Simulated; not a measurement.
# BSiN2H7 at 2 levels of theory: results, times and hardware

BSiN2H7 has 11 atoms, and is taken here as neutral and with spin multiplicity 1. A run at the r²SCAN-D4/def2-SVP level (95 basis functions) needed 1.9 s, on 2 threads of an Arm Neoverse V2. Every run below took under ten seconds.

Neighbour distances include: Si–N 1.67 to 1.84 Å, B–Si 2.44 Å, B–N 1.57 to 1.64 Å, Si–H 1.47 Å. Single points, computed with an electronic-structure code. Each one ran with 2 threads of an Arm Neoverse V2.

| Method | Basis | Energy (hartree) | HOMO–LUMO gap (eV) | Wall time | Notes |
| --- | --- | --- | --- | --- | --- |
| r²SCAN-D4 | def2-SVP (95 functions) | −427.80171 | 4.16 | 1.9 s | no search from other starts |
| HF | STO-3G (31 functions) | −421.58812 | – | 0.14 s |  |

No ratio is drawn from the two times, since the runs differ in settings.

The r²SCAN-D4/def2-SVP run was launched with `dft run input.yaml --threads 2 --pin off --max-ram 4350MiB --events-out events.jsonl --progress --plain --runs-dir runs`.

Times are wall-clock times, each measured once on a host shared with other jobs, which makes it rough. The program was a development build of December 2026, and later builds may differ in speed. Unless noted, its times include a search for a lower state from other starts. The results hold for the settings shown, and need not be converged.
